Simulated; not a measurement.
# The cost of calculations on ZnSi2NH5

ZnSi2NH5 has 9 atoms, and is taken here as neutral and with spin multiplicity 1. A geometry optimisation at the r²SCAN-D4/def2-SVP level (106 basis functions) needed 3.7 min, on 1 thread of an Arm Neoverse N1. Every run below took under five minutes.

Neighbour distances at the start: Zn–N 2.30 Å, Si–N 1.65 to 1.77 Å, Si–H 1.50 to 1.51 Å. Geometry optimisations, computed with an electronic-structure code. Settings: def2-SVP (106 functions). Each run used 1 thread of an Arm Neoverse N1.
- PBE-D4: 1.7 min; energy −2414.98227 hartree, dipole 2.81 D
- r²SCAN-D4: 3.7 min; energy −2415.51738 hartree, dipole 2.97 D

No cost ratio is given, because of possibly different numbers of steps.

The r²SCAN-D4 run was launched with `dft run input.yaml --threads 1 --pin off --max-ram 2560MiB --backend cpu --events-out ev --progress --plain --runs-dir out`.

Times are wall-clock times, each measured once on a shared host, where other jobs can slow it. The times of the program are those of a development build of December 2026. Unless noted, its times include a search for a lower state from other starts. The results hold for the settings shown, and need not be converged.
